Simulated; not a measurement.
# The cost of calculations on AlP

AlP has 2 atoms, and is taken here with a charge of +1 and with spin multiplicity 6, which need not be its ground state. A run at the CCSDT(Q)/cc-pVTZ level (68 basis functions) needed 26 s, on 1 thread of an Arm Neoverse V2. Every run below took under five minutes.

Neighbour distances: Al–P 2.46 Å. Single points, computed with an electronic-structure code.

| Method | Basis | Energy (hartree) | Correlation energy (hartree) | Wall time | Hardware | Notes |
| --- | --- | --- | --- | --- | --- | --- |
| BLYP | cc-pVTZ (68 functions) | −583.26992 | – | 1.7 s | 1 thread, Arm Neoverse V2 | unrestricted |
| PBE | cc-pVTZ (68 functions) | −582.97416 | – | 1.9 s | 1 thread, Arm Neoverse V2 | unrestricted |
| r²SCAN | cc-pVTZ (68 functions) | −583.22580 | – | 5.5 s | 1 thread, Arm Neoverse V2 | unrestricted; also forces |
| HF | cc-pVTZ (68 functions) | −582.26927 | – | 0.57 s | 1 thread, Arm Neoverse V2 | unrestricted |
| B3LYP | cc-pVTZ (68 functions) | −583.29893 | – | 2.4 s | 1 thread, Arm Neoverse V2 | unrestricted |
| ωB97M-V | cc-pVTZ (68 functions) | −583.22431 | – | 7.5 s | 1 thread, Arm Neoverse V2 | unrestricted; also forces |
| ωB97X-V | cc-pVTZ (68 functions) | −583.15785 | – | 4.9 s | 1 thread, Arm Neoverse V2 | unrestricted |
| B2PLYP | cc-pVTZ (68 functions) | −583.03215 | – | 2.4 s | 1 thread, Arm Neoverse V2 | 10 frozen orbitals; unrestricted |
| RPA@PBE | cc-pVTZ (68 functions) | −582.48242 | −0.22852 | 2.4 s | 1 thread, Arm Neoverse V2 | 10 frozen orbitals; unrestricted |
| FIC-NEVPT4(SD)(7,8) | cc-pVDZ (36 functions) | −582.34283 | – | 1.4 s | 1 thread, Arm Neoverse V2 | frozen core; restricted open-shell |
| CCSD(T) | cc-pVTZ (68 functions) | −582.38638 | −0.11710 | 0.99 s | 1 thread, Arm Neoverse V2 | 10 frozen orbitals; unrestricted; no search from other starts |
| CCSD(T) | def2-QZVPP (140 functions) | −582.39924 | −0.12354 | 5.5 s | 4 threads, Arm Neoverse V2 | 10 frozen orbitals; unrestricted |
| CCSDT | STO-3G (18 functions) | −575.59380 | −0.00713 | 0.45 s | 1 thread, Arm Neoverse V2 | 10 frozen orbitals; unrestricted; also forces |
| CCSDT(Q) | cc-pVTZ (68 functions) | −582.38754 | −0.11826 | 26 s | 1 thread, Arm Neoverse V2 | 10 frozen orbitals; unrestricted |
| full CI | cc-pVDZ (36 functions) | −582.34554 | – | 74 s | 1 thread, Arm Neoverse V2 | 10 frozen orbitals; restricted open-shell |

No ratio to PBE/cc-pVTZ is drawn for the higher levels, because of different hardware or settings or searches for a lower state.

The CCSDT(Q)/cc-pVTZ run was launched with `dft run in.yaml --threads 1 --pin off --events-out ev --progress --plain --max-ram 2393MiB`.

Times are wall-clock times, each measured once on a host shared with other jobs, which makes it rough. The program was a development build of December 2026, and later builds may differ in speed. Unless noted, its times include a search for a lower state from other starts. Results belong to these settings; their convergence is not shown here.
